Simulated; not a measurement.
Timings for Al17N16: PBE, HSE06 and more

The system is a supercell of composition Al17N16. A run at the HSE06 level (33 atoms, 1×1×1 shifted k mesh) finished in 20 s, on one NVIDIA H100 GPU and 2 threads of an AMD EPYC 7R13 (Zen 3), building on an earlier run. Every run below took under a minute.

Cell: 33 atoms, edges of 6.260, 6.260 and 10.035 Å, angles of 90°, 90° and 120°, 10.32 Å³ per atom. Single points with forces, run with an electronic-structure code. Settings: a 1×1×1 shifted k mesh; spin-polarised; total moment held. Hardware for each run: one NVIDIA H100 GPU and 2 threads of an AMD EPYC 7R13 (Zen 3).

Method  Basis                         Gap (eV)  Largest force (eV/Å)  Net moment (μB)  Wall time  Notes
LDA     PAW (an earlier set), 420 eV  0.60      0.170                 1.00             2.8 s
PBE     PAW (an earlier set), 550 eV  0.98      0.021                 1.00             2.8 s
r²SCAN  PAW (an earlier set), 500 eV  1.50      0.304                 1.00             3.7 s
HSE06   PAW (an earlier set), 420 eV  1.96      0.283                 1.00             20 s       started from an earlier run; also populations, field gradients and analysis of states

No ratio to PBE is drawn for r²SCAN or HSE06, since the runs differ in settings. From LDA to HSE06 the gap goes from 0.60 to 1.96 eV.

Times are wall-clock times, each measured once on a shared host, where other jobs can slow it. Other jobs may have used the GPU too. The program was a development build of December 2026, and later builds may differ in speed. With spin, its times can include a search for a lower state. Gaps lie between the cell's highest filled and lowest empty level on the k mesh. The 1×1×1 mesh is coarse, and a denser one would cost more. The results hold for the settings shown, and need not be converged.
